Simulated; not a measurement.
# The cost of calculations on Sr9

The system is a slab of composition Sr9. A run at the r²SCAN level (9 atoms, 10×10×1 k mesh) took 75 s, on 2 threads of an Intel Xeon at 2.3 GHz. Every run below took under five minutes.

Starting cell: 9 atoms, edges of 4.259, 4.259 and 44.093 Å, angles of 90°. Relaxation of the atoms, computed with an electronic-structure code. Settings: plane waves to 420 eV with PAW; a 10×10×1 k mesh; no spin polarisation. PBE took 1.7 min on 2 threads of an Intel Xeon at 2.3 GHz. Result: no gap.

Another structure of this composition: 9 atoms, edges of 4.314, 4.314 and 44.401 Å, angles of 90°. Single point with forces, run with an electronic-structure code. Settings: plane waves to 500 eV with PAW; a 10×10×1 k mesh; no spin polarisation. r²SCAN took 75 s on 2 threads of an Intel Xeon at 2.3 GHz. Result: no gap, largest force 0.062 eV/Å.

The r²SCAN run was launched with `dft run input.yaml --threads 2 --pin off --max-ram 4096MiB --backend cpu --events-out ev --progress --plain --runs-dir out`.

Each time is the wall time of a single run on a host shared with other jobs, which makes it rough. The program was a development build of December 2026, and later builds may differ in speed. Results belong to these settings; their convergence is not shown here.
